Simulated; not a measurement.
# How long does r²SCAN take for C2H9BO2?

C2H9BO2 (SMILES [BH3-][OH+]CCO) has 14 atoms, and is taken here as neutral and with spin multiplicity 1. A run at the r²SCAN-D4/def2-SVP level (115 basis functions) finished in 1.0 s, on 2 threads of an Intel Xeon 6975P-C (Granite Rapids). Every run below took under ten seconds.

Neighbour distances include: C–O 1.40 to 1.42 Å, B–O 1.66 Å, C–C 1.53 Å, O–H 0.96 to 0.97 Å. Single points, computed with an electronic-structure code. Each one ran with 2 threads of an Intel Xeon 6975P-C (Granite Rapids).

| Method | Basis | Energy (hartree) | HOMO–LUMO gap (eV) | Wall time | Notes |
| --- | --- | --- | --- | --- | --- |
| r²SCAN-D4 | def2-SVP (115 functions) | −256.53752 | 7.06 | 1.0 s | no search from other starts |
| HF | STO-3G (34 functions) | −252.08566 | – | 0.12 s |  |

No ratio is drawn from the two times, since the runs differ in settings.

The r²SCAN-D4/def2-SVP run was launched with `dft run input.yaml --threads 2 --pin off --max-ram 5220MiB --events-out events.jsonl --progress --plain --runs-dir runs`.

Each time is the wall time of a single run on a host shared with other jobs, which makes it rough. The times of the program are those of a development build of December 2026. Unless noted, its times include a search for a lower state from other starts. Results belong to these settings; their convergence is not shown here.
